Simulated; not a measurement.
# What PBE and r²SCAN cost for Zr2AgN3

The system is a periodic cell of composition Zr2AgN3. A run at the r²SCAN level (18 atoms, 10×10×1 k mesh) took 61 s, on 1 thread of an Intel Xeon 6975P-C (Granite Rapids).

Cell: 18 atoms, edges of 3.344, 3.344 and 26.709 Å, angles of 90°, 90° and 120°, 14.37 Å³ per atom. Single points with forces, stress, populations and field gradients, computed with an electronic-structure code. Settings: a 10×10×1 k mesh; no spin polarisation. Each run used 1 thread of an Intel Xeon 6975P-C (Granite Rapids).
- PBE (plane waves to 420 eV with PAW): 35 s; gap 1.68 eV, pressure −3.1 GPa, largest force 0.169 eV/Å
- r²SCAN (plane waves to 500 eV with PAW; also fields on a grid): 61 s; gap 2.05 eV, pressure −4.9 GPa, largest force 0.269 eV/Å

No ratio is drawn from the two times, since the runs differ in settings.

The r²SCAN run was launched with `dft run input.yaml --threads 1 --pin off --max-ram 2560MiB --backend cpu --events-out ev --progress --plain --runs-dir out`.

Each time is the wall time of a single run on a host shared with other jobs, which makes it rough. The program was a development build of December 2026, and later builds may differ in speed. Gaps are read on the k mesh, which can miss the band edges. Results belong to these settings; their convergence is not shown here.
